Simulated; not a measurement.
# The cost of calculations on C8H4N2

C8H4N2 (SMILES C#Cc1ccncc1C#N) has 14 atoms, and is taken here as neutral and with spin multiplicity 1. A run at the CCSD(T)/def2-SVP level (160 basis functions) took 2.8 min, on 2 threads of an Intel Xeon at 2.5 GHz (Skylake/Cascade Lake). Every run below took under five minutes.

Neighbour distances: C–N 1.16 to 1.34 Å, C–C 1.21 to 1.43 Å, C–H 1.07 to 1.10 Å. Single points, computed with an electronic-structure code. Each run used 2 threads of an Intel Xeon at 2.5 GHz (Skylake/Cascade Lake).
- MP2 (def2-TZVPP, 366 functions; 10 frozen orbitals): 60 s; energy −415.83739 hartree, correlation energy −1.59782 hartree
- CCSD(T) (def2-SVP, 160 functions; 10 frozen orbitals): 2.8 min; energy −415.19425 hartree, correlation energy −1.41798 hartree

No cost ratio is given, since the runs differ in settings.

Another geometry was used too. Neighbour distances: C–N 1.15 to 1.32 Å, C–C 1.20 to 1.41 Å, C–H 1.05 to 1.08 Å. Single point, run with an electronic-structure code. Settings: def2-SVP (160 functions); no search from other starts. r²SCAN-D4 took 6.9 s on 2 threads of an Intel Xeon at 2.5 GHz (Skylake/Cascade Lake). Result: energy −416.11840 hartree, HOMO–LUMO gap 3.73 eV.

The CCSD(T)/def2-SVP run was launched with `dft run input.yaml --threads 2 --pin off --max-ram 5220MiB --events-out events.jsonl --progress --plain --runs-dir runs`.

Times are wall-clock times, each measured once on a shared host, where other jobs can slow it. The program was a development build of December 2026, and later builds may differ in speed. Unless noted, its times include a search for a lower state from other starts. The results hold for the settings shown, and need not be converged.
